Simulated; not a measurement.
# C48H24MoN8O at 6 levels of theory: results, times and hardware

C48H24MoN8O has 82 atoms, and is taken here as neutral and with spin multiplicity 1. A run at the MP2/def2-SVP level (949 basis functions) took 38 s, on one NVIDIA H100 GPU and 11 threads of an AMD EPYC 7R13 (Zen 3), building on an earlier run.

Neighbour distances include: Mo–O 1.67 Å, Mo–N 2.08 to 2.12 Å, C–N 1.32 to 1.39 Å, C–C 1.38 to 1.46 Å. Single points, computed with an electronic-structure code. Settings: no search from other starts. Each one ran with one NVIDIA H100 GPU and 11 threads of an AMD EPYC 7R13 (Zen 3).

| Method | Basis | Energy (hartree) | Correlation energy (hartree) | HOMO–LUMO gap (eV) | Dipole (D) | Wall time | Notes |
| --- | --- | --- | --- | --- | --- | --- | --- |
| PBE-D4 | def2-TZVP (1951 functions) | −2423.50807 | – | 0.34 | 2.54 | 24 s | density fitting; core potential; started from an earlier run; also forces |
| r²SCAN-D4 | def2-TZVP (1951 functions) | −2424.98946 | – | 0.44 | – | 22 s | density fitting; core potential; started from an earlier run |
| HF | STO-3G (336 functions) | −6249.42177 | – | 5.35 | – | 8.0 s |  |
| PBE0-D4 | def2-TZVP (1951 functions) | −2423.53738 | – | 1.88 | 3.08 | 33 s | density fitting; core potential; started from an earlier run; also forces |
| r²SCANh-D4 | def2-TZVP (1951 functions) | −2424.82795 | – | 1.01 | – | 26 s | density fitting; core potential; started from an earlier run |
| MP2 | def2-SVP (949 functions) | −2416.13974 | −8.05702 | – | – | 38 s | 57 frozen orbitals; core potential; started from an earlier run |

No ratio to PBE-D4/def2-TZVP is drawn for the higher levels, because of different settings or a start from an earlier run.

The MP2/def2-SVP run was launched with `dft run in.yaml --threads 11 --pin off --events-out ev --progress --plain --max-ram 174080MiB --backend cuda --devices 0, --max-vram 75GiB`.

Each time is the wall time of a single run on a host shared with other jobs, which makes it rough. The program was a development build of December 2026, and later builds may differ in speed. Results belong to these settings; their convergence is not shown here.
